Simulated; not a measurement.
# The cost of calculations on C4H7FS

C4H7FS (SMILES CC1SC1(C)F) has 13 atoms, and is taken here as neutral and with spin multiplicity 1. A run at the CCSD(T)/def2-SVP level (123 basis functions) finished in 18 s, on 2 threads of an Arm Neoverse V2.

Neighbour distances: C–S 1.83 to 1.85 Å, C–F 1.37 Å, C–C 1.48 to 1.51 Å, C–H 1.10 Å. Single points, run with an electronic-structure code. Each run used 2 threads of an Arm Neoverse V2.

| Method | Basis | Energy (hartree) | Correlation energy (hartree) | Wall time | Notes |
| --- | --- | --- | --- | --- | --- |
| MP2 | def2-TZVPP (295 functions) | −653.71135 | −1.10651 | 8.1 s | 10 frozen orbitals |
| CCSD(T) | def2-SVP (123 functions) | −653.13141 | −0.96124 | 18 s | 10 frozen orbitals |

No ratio is drawn from the two times, since the runs differ in settings.

Another geometry was used too. Neighbour distances: C–S 1.81 to 1.82 Å, C–F 1.37 Å, C–C 1.48 to 1.50 Å, C–H 1.09 Å. Single point, computed with an electronic-structure code. Settings: def2-SVP (123 functions); no search from other starts. r²SCAN-D4 took 2.2 s on 2 threads of an Arm Neoverse V2. Result: energy −654.17680 hartree.

The CCSD(T)/def2-SVP run was launched with `dft run input.yaml --threads 2 --pin off --max-ram 4350MiB --events-out events.jsonl --progress --plain --runs-dir runs`.

Times are wall-clock times, each measured once on a shared host, where other jobs can slow it. The program was a development build of December 2026, and later builds may differ in speed. Unless noted, its times include a search for a lower state from other starts. Results belong to these settings; their convergence is not shown here.
